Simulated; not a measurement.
# The cost of calculations on C3H8Cl3NZr

C3H8Cl3NZr (SMILES CC(C)[NH][Zr]([Cl])([Cl])[Cl]) has 16 atoms, and is taken here as neutral and with spin multiplicity 1. A run at the CCSD(T)/def2-TZVPP level (418 basis functions) finished in 31 s, on one NVIDIA H100 GPU and 4 threads of an AMD EPYC 7R13 (Zen 3). Every run below took under a minute.

Neighbour distances include: Zr–Cl 2.34 to 2.35 Å, Zr–N 1.99 Å, C–N 1.46 Å, C–C 1.52 Å. Single points, computed with an electronic-structure code. Settings: core potential. Each one ran with one NVIDIA H100 GPU and 4 threads of an AMD EPYC 7R13 (Zen 3).

| Method | Basis | Energy (hartree) | Correlation energy (hartree) | HOMO–LUMO gap (eV) | Dipole (D) | Wall time | Notes |
| --- | --- | --- | --- | --- | --- | --- | --- |
| BLYP-D4 | def2-TZVPP (418 functions) | −1601.86019 | – | 3.55 | – | 3.2 s |  |
| revPBE-D4 | def2-TZVPP (418 functions) | −1601.72474 | – | 3.56 | – | 2.8 s |  |
| B97M-V | def2-TZVPP (418 functions) | −1601.61018 | – | 4.08 | – | 7.0 s |  |
| r²SCAN-D4 | def2-TZVPP (418 functions) | −1601.79259 | – | 3.96 | 3.66 | 5.5 s | also forces |
| HSE06-D4 | def2-TZVPP (418 functions) | −1601.25580 | – | 4.89 | – | 7.5 s |  |
| PBE0-D4 | def2-TZVPP (418 functions) | −1601.29109 | – | 5.66 | – | 2.8 s |  |
| r²SCANh-D4 | def2-TZVPP (418 functions) | −1601.76486 | – | 4.75 | – | 7.0 s |  |
| B2PLYP | def2-TZVPP (418 functions) | −1601.32360 | – | – | – | 6.5 s | 19 frozen orbitals |
| MP2 | def2-QZVPP (759 functions) | −1600.01609 | −1.81410 | – | – | 9.0 s | 19 frozen orbitals |
| RPA@PBE | def2-TZVPP (418 functions) | −1600.70427 | −2.65990 | – | – | 7.0 s | 19 frozen orbitals |
| CCSD(T) | def2-TZVPP (418 functions) | −1599.95809 | −1.80642 | – | – | 31 s | 19 frozen orbitals |

No ratio to BLYP-D4/def2-TZVPP is drawn for the higher levels, because of different settings or a GPU on a shared host.

The CCSD(T)/def2-TZVPP run was launched with `dft run in.yaml --threads 4 --pin off --events-out ev --progress --plain --max-ram 66560MiB --backend cuda --devices 0, --max-vram 37GiB`.

Times are wall-clock times, each measured once on a shared host, where other jobs can slow it. Other jobs may have used the GPU too. The program was a development build of December 2026, and later builds may differ in speed. Unless noted, its times include a search for a lower state from other starts. Results belong to these settings; their convergence is not shown here.
